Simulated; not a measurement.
# What PBE and CCSD(T) cost for AsH5O

AsH5O (SMILES O.[AsH3]) has 7 atoms, and is taken here as neutral and with spin multiplicity 1. A run at the CCSD(T)/def2-TZVPPD level (179 basis functions) took 38 s, on 2 threads of an Arm Neoverse V2.

Neighbour distances: As–H 1.52 Å, O–H 0.96 Å. No bond of normal length joins H2O and AsH3, which come within 2.69 Å. Single points, run with an electronic-structure code. Each run used 2 threads of an Arm Neoverse V2.

| Method | Basis | Energy (hartree) | Correlation energy (hartree) | Wall time | Notes |
| --- | --- | --- | --- | --- | --- |
| BLYP-D4 | def2-TZVPPD (179 functions) | −2314.16328 | – | 1.6 s |  |
| PBE-D4 | def2-TZVPPD (179 functions) | −2313.70711 | – | 1.2 s |  |
| B97M-V | def2-TZVPPD (179 functions) | −2313.69319 | – | 5.5 s |  |
| r²SCAN-D4 | def2-TZVPPD (179 functions) | −2314.07963 | – | 2.4 s |  |
| HF | STO-3G (28 functions) | −2285.97583 | – | 0.10 s |  |
| B3LYP-D4 | def2-TZVPPD (179 functions) | −2314.18710 | – | 1.9 s |  |
| HSE06-D4 | def2-TZVPPD (179 functions) | −2313.77216 | – | 2.0 s |  |
| ωB97M-V | def2-TZVPPD (179 functions) | −2313.96150 | – | 5.5 s |  |
| B2PLYP | def2-TZVPPD (179 functions) | −2313.70464 | – | 3.0 s | 10 frozen orbitals |
| MP2 | def2-QZVPPD (326 functions) | −2312.90165 | −0.85671 | 9.0 s | 10 frozen orbitals |
| CCSD(T) | def2-TZVPPD (179 functions) | −2312.59274 | −0.59613 | 38 s | 10 frozen orbitals |

At the same numerical settings on the same kind of machine, ωB97M-V/def2-TZVPPD took about 4.4 times as long as PBE-D4/def2-TZVPPD, B2PLYP/def2-TZVPPD about 2.4 times and CCSD(T)/def2-TZVPPD about 30 times. No ratio to PBE-D4/def2-TZVPPD is drawn for MP2/def2-QZVPPD, since the runs differ in settings.

The CCSD(T)/def2-TZVPPD run was launched with `dft run in.yaml --threads 2 --pin off --events-out ev --progress --plain --max-ram 5222MiB`.

Each time is the wall time of a single run on a host shared with other jobs, which makes it rough. The times of the program are those of a development build of December 2026. Unless noted, its times include a search for a lower state from other starts. Results belong to these settings; their convergence is not shown here.
